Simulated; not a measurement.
# CH6OS2Si: results and run times by method

CH6OS2Si (SMILES CS[SiH](O)S) has 11 atoms, and is taken here as neutral and with spin multiplicity 1. A run at the CCSD(T)/def2-TZVPP level (272 basis functions) finished in 3.3 min, on 4 threads of an Arm Neoverse V1.

Neighbour distances include: Si–S 2.12 to 2.13 Å, C–S 1.82 Å, Si–O 1.64 Å, S–H 1.34 Å. Single points, run with an electronic-structure code. Each run used 4 threads of an Arm Neoverse V1.

| Method | Basis | Energy (hartree) | Correlation energy (hartree) | HOMO–LUMO gap (eV) | Dipole (D) | Wall time | Notes |
| --- | --- | --- | --- | --- | --- | --- | --- |
| PBE-D4 | def2-TZVPP (272 functions) | −1202.39561 | – | 5.18 | 1.60 | 3.1 s | also forces |
| r²SCAN-D4 | def2-TZVPP (272 functions) | −1202.87914 | – | 5.78 | 1.68 | 6.5 s | also forces |
| B3LYP-D4 | def2-TZVPP (272 functions) | −1203.09163 | – | 6.82 | 1.60 | 6.0 s | also forces |
| PBE0-D4 | def2-TZVPP (272 functions) | −1202.49688 | – | 7.32 | – | 4.1 s |  |
| ωB97X-V | def2-TZVPP (272 functions) | −1202.81374 | – | 11.75 | – | 9.5 s |  |
| B2PLYP | def2-TZVPP (272 functions) | −1202.55429 | – | – | – | 6.5 s | 17 frozen orbitals |
| MP2 | def2-QZVPP (504 functions) | −1201.42417 | −0.96584 | – | – | 25 s | 17 frozen orbitals |
| CCSD(T) | def2-TZVPP (272 functions) | −1201.40923 | −0.98821 | – | – | 3.3 min | 17 frozen orbitals |

At the same numerical settings on the same kind of machine, r²SCAN-D4/def2-TZVPP took about 2.1 times as long as PBE-D4/def2-TZVPP, and B3LYP-D4/def2-TZVPP about 2.0 times. No ratio to PBE-D4/def2-TZVPP is drawn for the other higher levels, since the runs differ in settings.

The CCSD(T)/def2-TZVPP run was launched with `dft run in.yaml --threads 4 --pin off --events-out ev --progress --plain --max-ram 10444MiB`.

Each time is the wall time of a single run on a host shared with other jobs, which makes it rough. The times of the program are those of a development build of December 2026. Unless noted, its times include a search for a lower state from other starts. The results hold for the settings shown, and need not be converged.
